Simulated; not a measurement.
# What PBE and r²SCAN cost for FeN

The system is a crystal of composition FeN. A relaxation of cell and atoms at the r²SCAN level (2 atoms, 22×22×22 k mesh) needed 83 s, on 1 thread of an Arm Neoverse V2. Every run below took under five minutes.

Starting cell: 2 atoms, space group F-43m, edges of 2.986 Å, angles of 60°, 9.42 Å³ per atom. Relaxations of cell and atoms, computed with an electronic-structure code. Settings: no spin polarisation.

| Method | Basis | k mesh | Relaxed volume (Å³/atom) | Gap (eV) | Wall time | Hardware | Notes |
| --- | --- | --- | --- | --- | --- | --- | --- |
| LDA | PAW, 420 eV | 18×18×18 | 8.87 | none | 46 s | 1 thread, Arm Neoverse V1 | also fields on a grid |
| PBE-D3(BJ) | PAW, 420 eV | 22×22×22 | 9.27 | none | 32 s | 1 thread, Arm Neoverse V2 |  |
| r²SCAN | PAW, 500 eV | 22×22×22 | 9.22 | none | 83 s | 1 thread, Arm Neoverse V2 |  |

No ratio to PBE-D3(BJ) is drawn for r²SCAN, since the runs differ in settings.

The r²SCAN run was launched with `dft run input.yaml --threads 1 --pin off --max-ram 2560MiB --backend cpu --events-out ev --progress --plain --runs-dir out`.

Times are wall-clock times, each measured once on a host shared with other jobs, which makes it rough. The program was a development build of December 2026, and later builds may differ in speed. The results hold for the settings shown, and need not be converged.
